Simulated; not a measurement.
# What PBE and HSE06 cost for SrRe

The system is a crystal of composition SrRe. A run at the HSE06 level (2 atoms, 6×6×6 k mesh) needed 25 s, on 2 threads of an Arm Neoverse V1. Every run below took under a minute.

Cell: 2 atoms, space group Pm-3m, edges of 3.638 Å, angles of 90°, 24.08 Å³ per atom. Single points with forces and stress, computed with an electronic-structure code. Settings: no spin polarisation.

| Method | Basis | k mesh | Gap (eV) | Pressure (GPa) | Wall time | Hardware | Notes |
| --- | --- | --- | --- | --- | --- | --- | --- |
| PBE | PAW, 420 eV | 6×6×6 | none | 0.0 | 0.58 s | 2 threads, Arm Neoverse V2 |  |
| r²SCAN | PAW, 500 eV | 10×10×10 | none | −0.7 | 4.6 s | 2 threads, Arm Neoverse V1 | also populations and fields on a grid |
| HSE06 | PAW, 420 eV | 6×6×6 | none | −1.8 | 25 s | 2 threads, Arm Neoverse V1 | also populations and fields on a grid |

No ratio to PBE is drawn for r²SCAN or HSE06, since the runs differ in hardware and settings.

The HSE06 run was launched with `dft run input.yaml --threads 2 --pin off --max-ram 2662MiB --backend cpu --events-out ev --progress --plain --runs-dir out`.

Each time is the wall time of a single run on a host shared with other jobs, which makes it rough. The times of the program are those of a development build of December 2026. The results hold for the settings shown, and need not be converged.
